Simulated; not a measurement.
# C4H6AlBr: results and run times by method

C4H6AlBr (SMILES [CH][C][CH]1[Br+][AlH-]1[CH3]) has 12 atoms, and is taken here as neutral and with spin multiplicity 1. A run at the CCSD(T)/def2-SVP level (136 basis functions) took 13 s, on 2 threads of an Intel Xeon 6975P-C (Granite Rapids). Every run below took under a minute.

Neighbour distances include: Al–Br 2.63 Å, C–Br 2.13 Å, Al–C 1.95 to 2.00 Å, C–C 1.22 to 1.42 Å. Single points, computed with an electronic-structure code. Each one ran with 2 threads of an Intel Xeon 6975P-C (Granite Rapids).
- MP2 (def2-TZVPP, 298 functions; 18 frozen orbitals): 8.7 s; energy −2970.30018 hartree, correlation energy −1.00071 hartree
- CCSD(T) (def2-SVP, 136 functions; 18 frozen orbitals): 13 s; energy −2969.62499 hartree, correlation energy −0.89894 hartree

No ratio is drawn from the two times, since the runs differ in settings.

Another geometry was used too. Neighbour distances include: Al–Br 2.47 Å, C–Br 2.15 Å, Al–C 1.98 to 2.04 Å, C–C 1.20 to 1.41 Å. Single point, computed with an electronic-structure code. Settings: def2-SVP (136 functions); no search from other starts. r²SCAN-D4 took 1.6 s on 2 threads of an Intel Xeon 6975P-C (Granite Rapids). Result: energy −2971.91779 hartree, HOMO–LUMO gap 3.51 eV.

The CCSD(T)/def2-SVP run was launched with `dft run input.yaml --threads 2 --pin off --max-ram 5220MiB --events-out events.jsonl --progress --plain --runs-dir runs`.

Each time is the wall time of a single run on a host shared with other jobs, which makes it rough. The times of the program are those of a development build of December 2026. Unless noted, its times include a search for a lower state from other starts. Results belong to these settings; their convergence is not shown here.
